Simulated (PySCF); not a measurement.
C4H7N at 2 levels of theory: results, times and hardware

C4H7N (SMILES C=CCN=C) has 12 atoms, and is taken here as neutral and with spin multiplicity 1. A TDDFT calculation at the PBE0/def2-SVPD level (156 basis functions) finished in 6.5 s in PySCF, on 1 thread of an AMD EPYC 9R45 (Zen 5). Every run below took under a minute.

Neighbour distances: C–N 1.25 to 1.44 Å, C–C 1.32 to 1.50 Å, C–H 1.08 to 1.10 Å. TDDFT calculations with polarisability, run with PySCF 2.14.0 (with in-house routines). Settings: density fitting. Hardware for each run: 1 thread of an AMD EPYC 9R45 (Zen 5).

Method  Basis                      Lowest singlet excitation (eV)  HOMO–LUMO gap (eV)  Wall time  Notes
KT2     IGLO-II (152 functions)    4.84                            4.62                12 s       6 singlets and 5 triplets; also fields on a grid
PBE0    def2-SVPD (156 functions)  4.93                            6.92                6.5 s      6 singlets and 2 triplets

No cost ratio is given, since the runs differ in settings.

Times are wall-clock times, each measured once on a host shared with other jobs, which makes it rough. The results hold for the settings shown, and need not be converged.
